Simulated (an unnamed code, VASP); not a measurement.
Ga: results and run times by method

The system is a crystal of composition Ga. A run at the HSE06 level (4 atoms, 4×4×4 k mesh) finished in 47 s in the unnamed code, on 2 threads of an Intel Xeon at 2.3 GHz.

Cell: 4 atoms, space group Cmce, edges of 4.448, 4.448 and 4.524 Å, angles of 90°, 90° and 118.9°, 19.59 Å³ per atom. Single points with forces, stress, populations and field gradients, computed with the unnamed code. Settings: no spin polarisation. Hardware for each run: 2 threads of an Intel Xeon at 2.3 GHz.

Method  Basis                         k mesh  Gap (eV)  Pressure (GPa)  Largest force (eV/Å)  Wall time  Notes
LDA     PAW (an earlier set), 420 eV  9×9×7   none      −3.6            0.025                 9.9 s      also fields on a grid
r²SCAN  PAW (an earlier set), 500 eV  9×9×7   none      −1.1            0.015                 19 s
HSE06   PAW (an earlier set), 420 eV  4×4×4   none      −0.2            0.061                 47 s

No ratio to LDA is drawn for r²SCAN or HSE06, since the runs differ in settings.

Starting cell: 4 atoms, space group Cmce, edges of 4.448, 4.448 and 4.524 Å, angles of 90°, 90° and 118.9°, 19.59 Å³ per atom. Relaxations of cell and atoms, computed with VASP 6.6.1. Settings: plane waves to 600 eV with PAW (Ga_d); a 12×12×10 k mesh; no spin polarisation. Each one ran with 2 MPI ranks on an Intel Xeon 6975P-C (Granite Rapids).

Method  Relaxed volume (Å³/atom)  Gap (eV)
LDA     18.39                     none
r²SCAN  19.19                     none

The cell relaxes to 19.19 Å³ per atom with r²SCAN, against 18.39 with LDA.

The HSE06 run was launched with:
    dft run input.yaml --threads 2 --pin off --max-ram 3072MiB --backend cpu --events-out ev --progress --plain --runs-dir out

Times are wall-clock times, each measured once on a shared host, where other jobs can slow it. The times of the unnamed code are those of a development build of December 2026. Results belong to these settings; their convergence is not shown here.
